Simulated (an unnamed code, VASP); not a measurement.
# Rb2PtP2 at 2 levels of theory: results, times and hardware

The system is a crystal of composition Rb2PtP2. A relaxation of cell and atoms at the r²SCAN+rVV10 level (10 atoms, 6×6×2 k mesh) took 86 s in the unnamed code, on 4 threads of an Arm Neoverse V2.

Starting cell: 10 atoms, space group P4/nmm, edges of 3.822, 3.822 and 21.701 Å, angles of 90°, 31.69 Å³ per atom. Relaxation of cell and atoms, run with the unnamed code. Settings: plane waves to 500 eV with PAW; a 6×6×2 k mesh; no spin polarisation. r²SCAN+rVV10 took 86 s on 4 threads of an Arm Neoverse V2. Result: relaxed volume 32.12 Å³/atom, no gap.

The cell is the same as at the start above. Single point with forces and stress, run with VASP 6.6.1. Settings: plane waves to 500 eV with PAW (P, Pt, Rb_sv); a 6×6×2 k mesh; no spin polarisation. PBEsol result: no gap, pressure 0.0 GPa, largest force 0.019 eV/Å.

The r²SCAN+rVV10 run was launched with `dft run input.yaml --threads 4 --pin off --max-ram 4608MiB --backend cpu --events-out ev --progress --plain --runs-dir out`.

Each time is the wall time of a single run on a shared host, where other jobs can slow it. The unnamed code was a development build of December 2026, and later builds may differ in speed. Results belong to these settings; their convergence is not shown here.
